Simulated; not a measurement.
# What PBEsol and HSE06 cost for WZn16Sn15P32

The system is a supercell of composition WZn16Sn15P32 with a charge of −1 per cell. A run at the HSE06 level (64 atoms, 1×1×1 shifted k mesh) needed 55 s, on one NVIDIA GB200 GPU and 8 threads of an Arm Neoverse V2.

Cell: 64 atoms, edges of 11.244, 11.244 and 11.281 Å, angles of 90°, 22.28 Å³ per atom. Single point with forces, populations and analysis of states, computed with an electronic-structure code. Settings: plane waves to 420 eV with PAW; a 1×1×1 shifted k mesh; spin-polarised; symmetry off. HSE06 took 55 s on one NVIDIA GB200 GPU and 8 threads of an Arm Neoverse V2. Result: largest force 0.414 eV/Å.

At one k point in this cell, the results of HSE06 may be off.

Starting cell: 64 atoms, edges of 11.244, 11.244 and 11.281 Å, angles of 90°, 22.28 Å³ per atom. Its atoms' positions may differ from those above. Relaxation of the atoms, computed with an electronic-structure code. Further output: populations. Settings: plane waves to 420 eV with PAW; a 1×1×1 shifted k mesh; spin-polarised; symmetry off. PBEsol took 12 s on one NVIDIA GB200 GPU and 8 threads of an Arm Neoverse V2. Result: gap 0.38 eV, net moment 1.00 μB.

The HSE06 run was launched with `dft run in.yaml --threads 8 --pin off --max-ram 118750MiB --runs-dir r --events-out ev --progress --plain --backend cuda --devices 0, --max-vram 170GiB`.

Each time is the wall time of a single run on a shared host, where other jobs can slow it. Other jobs may have used the GPU too. The times of the program are those of a development build of December 2026. With spin, its times can include a search for a lower state. Gaps lie between the cell's highest filled and lowest empty level on the k mesh. The results hold for the settings shown, and need not be converged.
